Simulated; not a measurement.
# What r²SCAN and CCSD(T) cost for CH8N2Si3

CH8N2Si3 (SMILES N#C[SiH]([SiH3])[SiH2]N) has 14 atoms, and is taken here as neutral and with spin multiplicity 1. A run at the CCSD(T)/def2-SVP level (136 basis functions) took 20 s, on 2 threads of an Intel Xeon Platinum 8375C (Ice Lake).

Neighbour distances include: Si–Si 2.35 Å, Si–N 1.73 Å, Si–C 1.86 Å, C–N 1.17 Å. Single points, computed with an electronic-structure code. Each run used 2 threads of an Intel Xeon Platinum 8375C (Ice Lake).
- MP2 (def2-TZVPP, 331 functions; 18 frozen orbitals): 14 s; energy −1019.26328 hartree, correlation energy −0.92174 hartree
- CCSD(T) (def2-SVP, 136 functions; 18 frozen orbitals): 20 s; energy −1018.69499 hartree, correlation energy −0.84294 hartree

No ratio is drawn from the two times, since the runs differ in settings.

Another geometry was used too. Neighbour distances include: Si–Si 2.32 Å, Si–N 1.72 Å, Si–C 1.87 Å, C–N 1.15 Å. Single point, run with an electronic-structure code. Settings: def2-SVP (136 functions); no search from other starts. r²SCAN-D4 took 2.4 s on 2 threads of an Intel Xeon Platinum 8375C (Ice Lake). Result: energy −1020.34786 hartree, HOMO–LUMO gap 4.73 eV.

The CCSD(T)/def2-SVP run was launched with `dft run input.yaml --threads 2 --pin off --max-ram 5220MiB --events-out events.jsonl --progress --plain --runs-dir runs`.

Each time is the wall time of a single run on a shared host, where other jobs can slow it. The program was a development build of December 2026, and later builds may differ in speed. Unless noted, its times include a search for a lower state from other starts. The results hold for the settings shown, and need not be converged.
